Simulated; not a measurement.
# C4H8B2Si at 3 levels of theory: results, times and hardware

C4H8B2Si (SMILES BC1=C(B)[SiH2]C=C1) has 15 atoms, and is taken here as neutral and with spin multiplicity 1. A run at the CCSD(T)/def2-SVP level (142 basis functions) needed 14 s, on 2 threads of an Intel Xeon 6975P-C (Granite Rapids).

Neighbour distances include: Si–C 1.87 to 1.92 Å, C–C 1.35 to 1.49 Å, B–C 1.52 to 1.54 Å, Si–H 1.49 Å. Single points, run with an electronic-structure code. Each one ran with 2 threads of an Intel Xeon 6975P-C (Granite Rapids).

| Method | Basis | Energy (hartree) | Correlation energy (hartree) | Wall time | Notes |
| --- | --- | --- | --- | --- | --- |
| MP2 | def2-TZVPP (340 functions) | −495.38477 | −0.93949 | 12 s | 11 frozen orbitals |
| CCSD(T) | def2-SVP (142 functions) | −494.99860 | −0.87886 | 14 s | 11 frozen orbitals |

No ratio is drawn from the two times, since the runs differ in settings.

Another geometry was used too. Neighbour distances include: Si–C 1.88 to 1.93 Å, C–C 1.34 to 1.47 Å, B–C 1.50 to 1.53 Å, Si–H 1.46 Å. Single point, run with an electronic-structure code. Settings: def2-SVP (142 functions); no search from other starts. r²SCAN-D4 took 1.7 s on 2 threads of an Intel Xeon 6975P-C (Granite Rapids). Result: energy −495.94123 hartree, HOMO–LUMO gap 2.83 eV.

The CCSD(T)/def2-SVP run was launched with `dft run input.yaml --threads 2 --pin off --max-ram 5220MiB --events-out events.jsonl --progress --plain --runs-dir runs`.

Times are wall-clock times, each measured once on a shared host, where other jobs can slow it. The program was a development build of December 2026, and later builds may differ in speed. Unless noted, its times include a search for a lower state from other starts. Results belong to these settings; their convergence is not shown here.
